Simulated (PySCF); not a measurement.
CH3BBrO2: results and run times by method

CH3BBrO2 (SMILES COB([O])Br) has 8 atoms, and is taken here as neutral and with spin multiplicity 2. A run at the BHandHLYP/def2-TZVP level (190 basis functions) needed 20 s in PySCF, on 1 thread of an Arm Neoverse V1. Every run below took under a minute.

Neighbour distances: B–Br 2.25 Å, C–O 1.42 Å, B–O 1.26 to 1.31 Å, C–H 1.10 Å. Single points, run with PySCF 2.14.0 (with in-house routines). Settings: def2-TZVP (190 functions); unrestricted; density fitting. Hardware for each run: 1 thread of an Arm Neoverse V1.

Method     Energy (hartree)  Dipole (D)  Wall time
BHandHLYP  −2789.37586       3.65        20 s
M06-2X     −2789.44652       3.71        39 s

No ratio is drawn from the two times, since the runs differ in settings.

Each time is the wall time of a single run on a shared host, where other jobs can slow it. Results belong to these settings; their convergence is not shown here.
